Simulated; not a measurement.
# CH5BN2Zn at 11 levels of theory: results, times and hardware

CH5BN2Zn has 10 atoms, and is taken here as neutral and with spin multiplicity 1. A run at the CCSD(T)/def2-TZVPP level (258 basis functions) needed 2.8 min, on 4 threads of an Arm Neoverse V2.

Neighbour distances include: Zn–N 1.90 to 1.91 Å, Zn–C 2.33 Å, C–N 1.47 to 1.48 Å, B–N 1.38 Å. Single points, run with an electronic-structure code. Hardware for each run: 4 threads of an Arm Neoverse V2.

| Method | Basis | Energy (hartree) | Correlation energy (hartree) | HOMO–LUMO gap (eV) | Dipole (D) | Wall time | Notes |
| --- | --- | --- | --- | --- | --- | --- | --- |
| BLYP-D4 | def2-TZVPP (258 functions) | −1954.92810 | – | 1.37 | – | 2.7 s |  |
| revPBE-D4 | def2-TZVPP (258 functions) | −1954.74213 | – | 1.44 | – | 2.7 s |  |
| B97M-V | def2-TZVPP (258 functions) | −1954.52281 | – | 1.61 | – | 9.5 s |  |
| r²SCAN-D4 | def2-TZVPP (258 functions) | −1954.77185 | – | 1.73 | 3.58 | 5.0 s | also forces |
| BHLYP-D4 | def2-TZVPP (258 functions) | −1954.74455 | – | 5.03 | – | 3.3 s |  |
| HSE06-D4 | def2-TZVPP (258 functions) | −1954.41870 | – | 2.52 | – | 3.3 s |  |
| PBE0-D4 | def2-TZVPP (258 functions) | −1954.43002 | – | 3.28 | – | 3.0 s |  |
| PBE-QIDH | def2-TZVPP (258 functions) | −1954.15047 | – | – | – | 6.0 s | 13 frozen orbitals |
| MP2 | def2-QZVPP (478 functions) | −1953.50429 | −1.28274 | – | – | 21 s | 13 frozen orbitals |
| RPA@PBE | def2-TZVPP (258 functions) | −1953.84746 | −1.76459 | – | – | 7.0 s | 13 frozen orbitals |
| CCSD(T) | def2-TZVPP (258 functions) | −1953.39647 | −1.22585 | – | – | 2.8 min | 13 frozen orbitals |

On like hardware and at like settings, PBE-QIDH/def2-TZVPP took about 2.3 times as long as BLYP-D4/def2-TZVPP, RPA@PBE/def2-TZVPP about 2.6 times and CCSD(T)/def2-TZVPP about 64 times. No ratio to BLYP-D4/def2-TZVPP is drawn for r²SCAN-D4/def2-TZVPP or MP2/def2-QZVPP, since the runs differ in settings.

The CCSD(T)/def2-TZVPP run was launched with `dft run in.yaml --threads 4 --pin off --events-out ev --progress --plain --max-ram 10444MiB`.

Times are wall-clock times, each measured once on a shared host, where other jobs can slow it. The times of the program are those of a development build of December 2026. Unless noted, its times include a search for a lower state from other starts. The results hold for the settings shown, and need not be converged.
